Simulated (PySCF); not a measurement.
# The cost of calculations on MoN3H4Cl

MoN3H4Cl (SMILES [NH]=[Mo](=[NH])([NH2])[Cl]) has 9 atoms, and is taken here as neutral and with spin multiplicity 1. A run at the MP2/3-21G level (84 basis functions) took 25 s in PySCF, on 1 thread of an Intel Xeon at 2.5 GHz (Skylake/Cascade Lake). Every run below took under ten minutes.

Neighbour distances: Mo–Cl 2.29 Å, Mo–N 1.72 to 1.93 Å, N–H 1.01 Å. Single points with forces, computed with PySCF 2.14.0. Each one ran with 1 thread of an Intel Xeon at 2.5 GHz (Skylake/Cascade Lake).
- BP86 (def2-TZVP, 194 functions; core potential): 3.5 min; energy −695.44588 hartree, HOMO–LUMO gap 4.02 eV, dipole 3.56 D
- TPSS (def2-TZVP, 194 functions; core potential): 6.3 min; energy −695.33753 hartree, HOMO–LUMO gap 4.16 eV, dipole 3.59 D
- HF (def2-SVP, 111 functions; core potential): 37 s; energy −692.43925 hartree, HOMO–LUMO gap 12.63 eV, dipole 3.90 D
- PBE0 (def2-SVP, 111 functions; core potential): 1.8 min; energy −694.54282 hartree, HOMO–LUMO gap 6.15 eV, dipole 3.75 D
- MP2 (3-21G, 84 functions; 22 frozen orbitals): 25 s; energy −4579.34544 hartree, correlation energy −0.74023 hartree

On like hardware and at like settings, TPSS/def2-TZVP took about 1.8 times as long as BP86/def2-TZVP. No ratio to BP86/def2-TZVP is drawn for PBE0/def2-SVP or MP2/3-21G, since the runs differ in settings.

The MP2/3-21G run was launched with `OMP_NUM_THREADS=1 python job.py`.

Times are wall-clock times, each measured once on a shared host, where other jobs can slow it. Results belong to these settings; their convergence is not shown here.
